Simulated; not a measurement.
# The cost of calculations on CH3F2OSi

CH3F2OSi (SMILES C[Si]([O])(F)F) has 8 atoms, and is taken here as neutral and with spin multiplicity 2. A run at the r²SCAN-D4/def2-SVP level (89 basis functions) took 3.3 s, on 2 threads of an Arm Neoverse V2. Every run below took under ten seconds.

Neighbour distances: Si–F 1.60 Å, Si–O 1.52 Å, Si–C 2.02 Å, C–H 1.08 Å. Single points, run with an electronic-structure code. Settings: unrestricted. Each one ran with 2 threads of an Arm Neoverse V2.

| Method | Basis | Energy (hartree) | Wall time | Notes |
| --- | --- | --- | --- | --- |
| r²SCAN-D4 | def2-SVP (89 functions) | −603.88137 | 3.3 s | no search from other starts |
| HF | STO-3G (32 functions) | −594.66896 | 0.36 s |  |

No ratio is drawn from the two times, since the runs differ in settings.

The r²SCAN-D4/def2-SVP run was launched with `dft run input.yaml --threads 2 --pin off --max-ram 4350MiB --events-out events.jsonl --progress --plain --runs-dir runs`.

Each time is the wall time of a single run on a host shared with other jobs, which makes it rough. The times of the program are those of a development build of December 2026. Unless noted, its times include a search for a lower state from other starts. The results hold for the settings shown, and need not be converged.
